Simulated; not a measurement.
# How long does r²SCAN take for C6H5NSe?

C6H5NSe (SMILES CC#Cc1cc[se]n1) has 13 atoms, and is taken here as neutral and with spin multiplicity 1. A run at the r²SCAN-D4/def2-SVP level (155 basis functions) finished in 2.6 s, on 4 threads of an Arm Neoverse V1. Every run below took under ten seconds.

Neighbour distances include: N–Se 1.77 Å, C–Se 1.85 Å, C–N 1.31 Å, C–C 1.20 to 1.44 Å. Single points, computed with an electronic-structure code. Each run used 4 threads of an Arm Neoverse V1.

| Method | Basis | Energy (hartree) | Wall time | Notes |
| --- | --- | --- | --- | --- |
| r²SCAN-D4 | def2-SVP (155 functions) | −2687.19254 | 2.6 s | no search from other starts |
| HF | STO-3G (58 functions) | −2654.52545 | 0.34 s |  |

No cost ratio is given, since the runs differ in settings.

The r²SCAN-D4/def2-SVP run was launched with `dft run input.yaml --threads 4 --pin off --max-ram 7830MiB --events-out events.jsonl --progress --plain --runs-dir runs`.

Each time is the wall time of a single run on a host shared with other jobs, which makes it rough. The program was a development build of December 2026, and later builds may differ in speed. Unless noted, its times include a search for a lower state from other starts. The results hold for the settings shown, and need not be converged.
